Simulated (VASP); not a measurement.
# Timings for GeF3: revPBE and r²SCAN

The system is a crystal of composition GeF3. A run at the r²SCAN level (8 atoms, 6×6×6 k mesh) finished in 15 min in VASP, with 1 MPI rank on an Intel Xeon.

Cell: 8 atoms, space group R-3c, edges of 5.192, 5.192 and 5.490 Å, angles of 61.8°, 118.2° and 120°, 13.42 Å³ per atom. Single point with forces, stress and fields on a grid, computed with VASP 6.6.1. Settings: plane waves to 520 eV with PAW (F, Ge_d); a 4×4×4 shifted k mesh; no spin polarisation. revPBE took 50 s with 1 MPI rank on an Intel Xeon Platinum 8559C (Emerald Rapids). Result: gap 0.19 eV, pressure 9.8 GPa, largest force 0.240 eV/Å.

Another cell: 8 atoms, space group R-3c, edges of 5.074, 5.074 and 5.272 Å, angles of 61.2°, 118.8° and 120°, 12.22 Å³ per atom. Single point with forces and stress, run with VASP 6.6.1. Settings: plane waves to 660 eV with PAW (F, Ge_d); a 6×6×6 k mesh; no spin polarisation. r²SCAN took 15 min with 1 MPI rank on an Intel Xeon. Result: no gap, pressure 16.2 GPa, largest force 0.565 eV/Å.

The forces show that the atoms are well away from equilibrium. The time of r²SCAN includes a first step with PBE, which took 5.4 min.

Each step of the r²SCAN run was launched with `mpirun -np 1 vasp_std > vasp.out`.

Times are wall-clock times, each measured once on a host shared with other jobs, which makes it rough. Gaps are read on the k mesh, which can miss the band edges. Results belong to these settings; their convergence is not shown here.
